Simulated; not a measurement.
# CH4BBrO at 9 levels of theory: results, times and hardware

CH4BBrO has 8 atoms, and is taken here with a charge of +1 and with spin multiplicity 2. A run at the CCSD(T)/cc-pVDZ level (89 basis functions) finished in 3.1 min, on 1 thread of an Arm Neoverse V1. Every run below took under five minutes.

Neighbour distances include: B–Br 1.96 Å, B–O 1.34 Å, B–C 1.55 Å, O–H 0.96 Å. Single points, computed with an electronic-structure code. Settings: cc-pVDZ (89 functions); unrestricted. Each run used 1 thread of an Arm Neoverse V1.

| Method | Energy (hartree) | Correlation energy (hartree) | Wall time | Notes |
| --- | --- | --- | --- | --- |
| PBE | −2713.87655 | – | 23 s |  |
| SVWN5 | −2709.68462 | – | 16 s |  |
| r²SCAN | −2714.34561 | – | 69 s |  |
| HF | −2711.88454 | – | 16 s |  |
| B3LYP | −2714.46740 | – | 36 s |  |
| PBE0 | −2713.97449 | – | 38 s |  |
| ωB97X | −2714.42473 | – | 2.5 min |  |
| MP2 | −2712.40219 | −0.51765 | 17 s | 12 frozen orbitals |
| CCSD(T) | −2712.45650 | −0.57196 | 3.1 min | 12 frozen orbitals |

No ratio to PBE is drawn for the higher levels, because of different settings or searches for a lower state. MP2 gives 91 % of the correlation energy of CCSD(T).

The CCSD(T) run was launched with `dft run in.yaml --threads 1 --pin off --max-ram 2610MiB --events-out events.jsonl --progress --plain --runs-dir runs`.

Times are wall-clock times, each measured once on a host shared with other jobs, which makes it rough. The times of the program are those of a development build of December 2026. Unless noted, its times include a search for a lower state from other starts. Results belong to these settings; their convergence is not shown here.
